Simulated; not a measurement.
# B2SiH5OF at 2 levels of theory: results, times and hardware

B2SiH5OF (SMILES B[SiH](F)BO) has 10 atoms, and is taken here as neutral and with spin multiplicity 3, which need not be its ground state. A run at the PBE-QIDH/def2-TZVPP level (236 basis functions) finished in 75 s, on 4 threads of an Arm Neoverse V2. Every run below took under five minutes.

Neighbour distances include: Si–F 1.61 Å, B–Si 1.99 to 2.04 Å, B–O 1.35 Å, Si–H 1.50 Å. Single point with forces, computed with an electronic-structure code. Settings: def2-TZVPP (236 functions); unrestricted. PBE-QIDH (9 frozen orbitals) took 75 s on 4 threads of an Arm Neoverse V2. Result: energy −516.81844 hartree.

Another geometry was used too. Neighbour distances include: Si–F 1.57 Å, B–Si 1.91 to 2.15 Å, B–O 1.43 Å, Si–H 1.61 Å. The geometry need not be a minimum. Single point, computed with an electronic-structure code. Settings: x2c-TZVPPall (236 functions); unrestricted. ωB97X-V took 18 s on 4 threads of an Arm Neoverse V2. Result: energy −517.90760 hartree.

The PBE-QIDH/def2-TZVPP run was launched with `dft run in.yaml --threads 4 --pin off --events-out ev --progress --plain --max-ram 10444MiB`.

Times are wall-clock times, each measured once on a shared host, where other jobs can slow it. The program was a development build of December 2026, and later builds may differ in speed. Unless noted, its times include a search for a lower state from other starts. Results belong to these settings; their convergence is not shown here.
